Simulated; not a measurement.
# How long does MP2 take for As3Te2?

As3Te2 has 5 atoms, and is taken here as neutral and with spin multiplicity 2. A run at the MP2/def2-TZVP level (244 basis functions) took 41 s, on 4 threads of an Arm Neoverse V1, building on an earlier run. Every run below took under five minutes.

Neighbour distances: As–Te 2.60 to 2.66 Å, As–As 2.41 to 2.52 Å. Single points, run with an electronic-structure code. Settings: def2-TZVP (244 functions); unrestricted; no search from other starts; core potential; started from an earlier run. Hardware for each run: 4 threads of an Arm Neoverse V1.

| Method | Energy (hartree) | Correlation energy (hartree) | Dipole (D) | Wall time | Notes |
| --- | --- | --- | --- | --- | --- |
| LDA | −7233.20420 | – | – | 23 s |  |
| PBE-D4 | −7242.80996 | – | 0.66 | 68 s | also forces |
| r²SCAN-D4 | −7243.98608 | – | – | 64 s |  |
| PBE0-D4 | −7243.01979 | – | – | 56 s |  |
| PBE-QIDH | −7241.70531 | – | – | 98 s | 35 frozen orbitals |
| MP2 | −7238.39043 | −1.68561 | – | 41 s | 35 frozen orbitals |

No ratio to PBE-D4 is drawn for the higher levels, since the runs differ in settings.

The MP2 run was launched with `dft run in.yaml --threads 4 --pin off --events-out ev --progress --plain --max-ram 4787MiB`.

Times are wall-clock times, each measured once on a shared host, where other jobs can slow it. The times of the program are those of a development build of December 2026. Results belong to these settings; their convergence is not shown here.
